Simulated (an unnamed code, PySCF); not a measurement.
# The cost of calculations on C6H10O

C6H10O (SMILES C=CCC(C)C=O) has 17 atoms, and is taken here as neutral and with spin multiplicity 1. A run at the CCSD(T)/def2-SVP level (148 basis functions) finished in 1.7 min in the unnamed code, on 2 threads of an Intel Xeon at 2.5 GHz (Skylake/Cascade Lake).

Neighbour distances: C–O 1.20 Å, C–C 1.33 to 1.54 Å, C–H 1.09 to 1.12 Å. Single points, run with the unnamed code. Each run used 2 threads of an Intel Xeon at 2.5 GHz (Skylake/Cascade Lake).

| Method | Basis | Energy (hartree) | Correlation energy (hartree) | Wall time | Notes |
| --- | --- | --- | --- | --- | --- |
| MP2 | def2-TZVPP (357 functions) | −309.21283 | −1.23079 | 53 s | 7 frozen orbitals |
| CCSD(T) | def2-SVP (148 functions) | −308.74781 | −1.11167 | 1.7 min | 7 frozen orbitals |

No cost ratio is given, since the runs differ in settings.

Another geometry was used too. Neighbour distances: C–O 1.20 Å, C–C 1.32 to 1.54 Å, C–H 1.08 to 1.11 Å. NMR calculation with field gradients, computed with PySCF 2.14.0 (with in-house routines). Settings: pcSseg-1 (169 functions); density fitting; PBE0. Result: mean C shielding 88.9 ppm, mean H shielding 27.96 ppm, HOMO–LUMO gap 6.44 eV.

Neighbour distances: C–O 1.20 Å, C–C 1.32 to 1.54 Å, C–H 1.08 to 1.11 Å. Single point, computed with the unnamed code. Settings: def2-SVP (148 functions); no search from other starts. r²SCAN-D4 took 5.1 s on 2 threads of an Intel Xeon at 2.5 GHz (Skylake/Cascade Lake). Result: energy −309.43091 hartree, HOMO–LUMO gap 4.42 eV.

The CCSD(T)/def2-SVP run was launched with `dft run input.yaml --threads 2 --pin off --max-ram 5220MiB --events-out events.jsonl --progress --plain --runs-dir runs`.

Each time is the wall time of a single run on a shared host, where other jobs can slow it. The unnamed code was a development build of December 2026, and later builds may differ in speed. Unless noted, its times include a search for a lower state from other starts. The results hold for the settings shown, and need not be converged.
